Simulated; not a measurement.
# How long does CCSD(T) take for C5H9NOS?

C5H9NOS (SMILES COC1CC(S)=C1N) has 17 atoms, and is taken here as neutral and with spin multiplicity 1. A run at the CCSD(T)/def2-SVP level (161 basis functions) needed 89 s, on 2 threads of an Intel Xeon at 2.7 GHz. Every run below took under five minutes.

Neighbour distances include: C–S 1.75 Å, C–O 1.39 Å, C–N 1.36 Å, C–C 1.35 to 1.55 Å. Single points, computed with an electronic-structure code. Each run used 2 threads of an Intel Xeon at 2.7 GHz.

| Method | Basis | Energy (hartree) | Correlation energy (hartree) | Wall time | Notes |
| --- | --- | --- | --- | --- | --- |
| MP2 | def2-TZVPP (385 functions) | −722.93553 | −1.44434 | 25 s | 12 frozen orbitals |
| CCSD(T) | def2-SVP (161 functions) | −722.25517 | −1.27152 | 89 s | 12 frozen orbitals |

No cost ratio is given, since the runs differ in settings.

Another geometry was used too. Neighbour distances include: C–S 1.76 Å, C–O 1.40 Å, C–N 1.38 Å, C–C 1.34 to 1.55 Å. Single point, computed with an electronic-structure code. Settings: def2-SVP (161 functions); no search from other starts. r²SCAN-D4 took 3.6 s on 2 threads of an Intel Xeon at 2.7 GHz. Result: energy −723.47464 hartree, HOMO–LUMO gap 4.76 eV.

The CCSD(T)/def2-SVP run was launched with `dft run input.yaml --threads 2 --pin off --max-ram 5220MiB --events-out events.jsonl --progress --plain --runs-dir runs`.

Times are wall-clock times, each measured once on a host shared with other jobs, which makes it rough. The program was a development build of December 2026, and later builds may differ in speed. Unless noted, its times include a search for a lower state from other starts. The results hold for the settings shown, and need not be converged.
